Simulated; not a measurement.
# Timings for Ba6O6: PBE, B2PLYP and more

Ba6O6 has 12 atoms, and is taken here as neutral and with spin multiplicity 1. A run at the B2PLYP/def2-TZVP level (426 basis functions) needed 67 s, on 4 threads of an Arm Neoverse V2, building on an earlier run. Every run below took under five minutes.

Neighbour distances: Ba–Ba 3.69 to 5.13 Å, Ba–O 2.34 to 2.66 Å, O–O 1.50 Å. Single points, computed with an electronic-structure code. Settings: def2-TZVP (426 functions); no search from other starts; core potential. Hardware for each run: 4 threads of an Arm Neoverse V2.
- PBE-D4 (started from an earlier run): 20 s; energy −604.74373 hartree, HOMO–LUMO gap 0.54 eV
- PBE0-D4: 36 s; energy −604.55412 hartree, HOMO–LUMO gap 1.09 eV
- B2PLYP (6 frozen orbitals; started from an earlier run): 67 s; energy −604.23110 hartree

No ratio to PBE-D4 is drawn for PBE0-D4 or B2PLYP, because of different settings or a start from an earlier run.

The B2PLYP run was launched with `dft run in.yaml --threads 4 --pin off --events-out ev --progress --plain --max-ram 6963MiB`.

Times are wall-clock times, each measured once on a shared host, where other jobs can slow it. The program was a development build of December 2026, and later builds may differ in speed. The results hold for the settings shown, and need not be converged.
